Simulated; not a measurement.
# How long does RPA@PBE take for CHAlSi?

CHAlSi has 4 atoms, and is taken here as neutral and with spin multiplicity 1. A run at the RPA@PBE/cc-pVTZ level (112 basis functions) finished in 24 s, on 1 thread of an AMD EPYC 7R13 (Zen 3). Every run below took under a minute.

Neighbour distances: Al–Si 2.24 Å, Si–C 1.72 Å, Al–H 1.57 Å. Single points, run with an electronic-structure code. Settings: cc-pVTZ (112 functions); unrestricted. Each one ran with 1 thread of an AMD EPYC 7R13 (Zen 3).

| Method | Energy (hartree) | Correlation energy (hartree) | Dipole (D) | Wall time | Notes |
| --- | --- | --- | --- | --- | --- |
| PBE | −570.09131 | – | – | 18 s |  |
| r²SCAN | −570.34051 | – | 6.00 | 30 s | also forces |
| HF | −569.10054 | – | – | 14 s |  |
| B3LYP | −570.45294 | – | – | 11 s |  |
| r²SCAN0 | −570.31642 | – | – | 37 s |  |
| ωB97M-V | −570.34948 | – | 6.75 | 59 s | also forces |
| B2PLYP | −570.13533 | – | – | 27 s | 11 frozen orbitals |
| RPA@PBE | −569.62880 | −0.63004 | – | 24 s | 11 frozen orbitals |

No ratio to PBE is drawn for the higher levels, because of different settings or searches for a lower state. ⟨S²⟩ of the unrestricted determinant reaches 1.55, against 0.00 for a pure spin state.

The RPA@PBE run was launched with `dft run in.yaml --threads 1 --pin off --events-out ev --progress --plain --max-ram 2816MiB --backend cpu`.

Each time is the wall time of a single run on a host shared with other jobs, which makes it rough. The times of the program are those of a development build of December 2026. Unless noted, its times include a search for a lower state from other starts. The results hold for the settings shown, and need not be converged.
